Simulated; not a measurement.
# LiBe31Se32: results and run times by method

The system is a supercell of composition LiBe31Se32. A run at the HSE06 level (64 atoms, 1×1×1 shifted k mesh) needed 36 s, on one NVIDIA GB200 GPU and 8 threads of an Arm Neoverse V2. Every run below took under a minute.

Cell: 64 atoms, edges of 10.258 Å, angles of 90°, 16.86 Å³ per atom. Single point with forces, populations and analysis of states, run with an electronic-structure code. Settings: plane waves to 420 eV with PAW; a 1×1×1 shifted k mesh; spin-polarised; symmetry off. HSE06 took 36 s on one NVIDIA GB200 GPU and 8 threads of an Arm Neoverse V2. Result: largest force 0.174 eV/Å.

At one k point in this cell, the results of HSE06 may be off.

Starting cell: 64 atoms, edges of 10.258 Å, angles of 90°, 16.86 Å³ per atom. Its atoms' positions may differ from those above. Relaxation of the atoms, computed with an electronic-structure code. Further output: populations. Settings: plane waves to 420 eV with PAW; a 1×1×1 shifted k mesh; spin-polarised; symmetry off. PBEsol took 4.5 s on one NVIDIA GB200 GPU and 8 threads of an Arm Neoverse V2. Result: gap 0.03 eV, net moment 0.97 μB.

The HSE06 run was launched with `dft run in.yaml --threads 8 --pin off --max-ram 118750MiB --runs-dir r --events-out ev --progress --plain --backend cuda --devices 0, --max-vram 170GiB`.

Each time is the wall time of a single run on a host shared with other jobs, which makes it rough. Other jobs may have used the GPU too. The program was a development build of December 2026, and later builds may differ in speed. With spin, its times can include a search for a lower state. Gaps lie between the cell's highest filled and lowest empty level on the k mesh. The results hold for the settings shown, and need not be converged.
